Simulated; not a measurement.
# How long does CCSD(T) take for GaSiNH4?

GaSiNH4 (SMILES [NH3+][SiH][Ga]) has 7 atoms, and is taken here with a charge of +1 and with spin multiplicity 2. A run at the CCSD(T)/def2-SVP level (84 basis functions) needed 17 s, on 1 thread of an Intel Xeon Platinum 8488C (Sapphire Rapids). Every run below took under a minute.

Neighbour distances: Ga–Si 2.74 Å, Si–N 2.00 Å, Si–H 1.51 Å, N–H 1.02 to 1.03 Å. Single points, computed with an electronic-structure code. Settings: unrestricted. Each run used 1 thread of an Intel Xeon Platinum 8488C (Sapphire Rapids).

| Method | Basis | Energy (hartree) | Correlation energy (hartree) | Wall time | Notes |
| --- | --- | --- | --- | --- | --- |
| MP2 | def2-TZVPP (177 functions) | −2269.26876 | −0.50236 | 21 s | 15 frozen orbitals |
| CCSD(T) | def2-SVP (84 functions) | −2268.83132 | −0.48230 | 17 s | 15 frozen orbitals |

No ratio is drawn from the two times, since the runs differ in settings.

Another geometry was used too. Neighbour distances: Ga–Si 2.70 Å, Si–N 2.14 Å, Si–H 1.49 Å, N–H 1.02 Å. Single point, run with an electronic-structure code. Settings: def2-SVP (84 functions); unrestricted; no search from other starts. r²SCAN-D4 took 3.0 s on 1 thread of an Intel Xeon Platinum 8488C (Sapphire Rapids). Result: energy −2270.78174 hartree.

The CCSD(T)/def2-SVP run was launched with `dft run input.yaml --threads 1 --pin off --max-ram 2610MiB --events-out events.jsonl --progress --plain --runs-dir runs`.

Times are wall-clock times, each measured once on a host shared with other jobs, which makes it rough. The times of the program are those of a development build of December 2026. Unless noted, its times include a search for a lower state from other starts. Results belong to these settings; their convergence is not shown here.
